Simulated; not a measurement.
# What PBE and CCSD(T) cost for CH2BCl2

CH2BCl2 has 6 atoms, and is taken here with a charge of +1 and with spin multiplicity 1. A run at the CCSD(T)/def2-TZVPP level (174 basis functions) finished in 75 s, on 2 threads of an Arm Neoverse N1. Every run below took under five minutes.

Neighbour distances: C–Cl 1.62 Å, B–C 1.60 Å, Cl–H 1.29 Å, C–H 1.10 Å. No bond of normal length joins HCl and CHBCl, which come within 2.99 Å. Single points, run with an electronic-structure code. Settings: def2-TZVPP (174 functions). Each run used 2 threads of an Arm Neoverse N1.

| Method | Energy (hartree) | Correlation energy (hartree) | HOMO–LUMO gap (eV) | Wall time | Notes |
| --- | --- | --- | --- | --- | --- |
| PBE-D4 | −983.63560 | – | – | 5.0 s |  |
| r²SCAN-D4 | −983.98760 | – | – | 8.5 s |  |
| B3LYP-D4 | −984.13384 | – | – | 4.0 s |  |
| PBE0-D4 | −983.70066 | – | 1.96 | 4.0 s |  |
| ωB97M-V | −984.01178 | – | – | 14 s |  |
| CCSD(T) | −982.96317 | −0.69590 | – | 75 s | 12 frozen orbitals |

At the same numerical settings on the same kind of machine, r²SCAN-D4 took about 1.7 times as long as PBE-D4, ωB97M-V about 2.7 times and CCSD(T) about 15 times. The T1 diagnostic reaches 0.045, so coupled cluster is less dependable here than usual.

The CCSD(T) run was launched with `dft run in.yaml --threads 2 --pin off --events-out ev --progress --plain --max-ram 4352MiB`.

Times are wall-clock times, each measured once on a host shared with other jobs, which makes it rough. The times of the program are those of a development build of December 2026. Unless noted, its times include a search for a lower state from other starts. Results belong to these settings; their convergence is not shown here.
